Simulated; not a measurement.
# LiCuSi2H4: results and run times by method

LiCuSi2H4 has 8 atoms, and is taken here as neutral and with spin multiplicity 1. A run at the CCSD(T)/def2-TZVP level (157 basis functions) took 55 s, on 2 threads of an Arm Neoverse V2.

Neighbour distances include: Cu–Si 2.28 Å, Li–Cu 2.70 Å, Si–Si 2.35 Å, Li–Si 2.38 Å. Single points, computed with an electronic-structure code. Each run used 2 threads of an Arm Neoverse V2.
- PBE0 (def2-TZVPD, 187 functions; also forces): 7.2 s; energy −2228.93874 hartree, HOMO–LUMO gap 3.46 eV, dipole 6.80 D
- CCSD(T) (def2-TZVP, 157 functions; 15 frozen orbitals): 55 s; energy −2227.52588 hartree, correlation energy −0.96325 hartree

No cost ratio is given, since the runs differ in settings.

The CCSD(T)/def2-TZVP run was launched with `dft run input.yaml --threads 2 --pin off --max-ram 4350MiB --events-out events.jsonl --progress --plain --runs-dir runs`.

Each time is the wall time of a single run on a shared host, where other jobs can slow it. The times of the program are those of a development build of December 2026. Unless noted, its times include a search for a lower state from other starts. The results hold for the settings shown, and need not be converged.
